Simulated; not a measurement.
# B2SiNH6F at 2 levels of theory: results, times and hardware

B2SiNH6F has 11 atoms, and is taken here with a charge of +1 and with spin multiplicity 2. A run at the ωB97/aug-cc-pVDZ level (173 basis functions) needed 46 s, on 4 threads of an Arm Neoverse V2. Every run below took under a minute.

Neighbour distances include: Si–F 1.60 Å, Si–N 1.75 Å, B–N 1.43 Å, Si–H 1.48 Å. Single point with forces, run with an electronic-structure code. Settings: aug-cc-pVDZ (173 functions); restricted open-shell. ωB97 took 46 s on 4 threads of an Arm Neoverse V2. Result: energy −497.03680 hartree.

Another geometry was used too. Neighbour distances include: Si–F 1.58 Å, Si–N 1.79 Å, B–N 1.42 to 1.51 Å, Si–H 1.37 to 1.64 Å. The geometry need not be a minimum. Single point, computed with an electronic-structure code. Settings: def2-mTZVPP (143 functions); restricted open-shell. revPBE-D3(BJ)-ATM took 8.0 s on 4 threads of an Arm Neoverse V2. Result: energy −497.04878 hartree.

The ωB97/aug-cc-pVDZ run was launched with `dft run in.yaml --threads 4 --pin off --events-out ev --progress --plain --max-ram 10444MiB`.

Each time is the wall time of a single run on a shared host, where other jobs can slow it. The times of the program are those of a development build of December 2026. Unless noted, its times include a search for a lower state from other starts. The results hold for the settings shown, and need not be converged.
